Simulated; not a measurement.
# How long does r²SCAN take for C2H3AlBNa?

C2H3AlBNa (SMILES B[C]1=[CH][Al]1[Na]) has 8 atoms, and is taken here as neutral and with spin multiplicity 1. A run at the r²SCAN-D4/def2-SVP level (90 basis functions) finished in 3.6 s, on 1 thread of an Arm Neoverse V1. Every run below took under ten seconds.

Neighbour distances include: Na–Al 2.72 Å, Al–C 1.90 to 2.01 Å, C–C 1.38 Å, B–C 1.47 Å. Single points, computed with an electronic-structure code. Each one ran with 1 thread of an Arm Neoverse V1.

| Method | Basis | Energy (hartree) | Wall time | Notes |
| --- | --- | --- | --- | --- |
| r²SCAN-D4 | def2-SVP (90 functions) | −507.18437 | 3.6 s | no search from other starts |
| HF | STO-3G (36 functions) | −499.63501 | 0.22 s |  |

No cost ratio is given, since the runs differ in settings.

The r²SCAN-D4/def2-SVP run was launched with `dft run input.yaml --threads 1 --pin off --max-ram 2610MiB --events-out events.jsonl --progress --plain --runs-dir runs`.

Each time is the wall time of a single run on a shared host, where other jobs can slow it. The program was a development build of December 2026, and later builds may differ in speed. Unless noted, its times include a search for a lower state from other starts. Results belong to these settings; their convergence is not shown here.
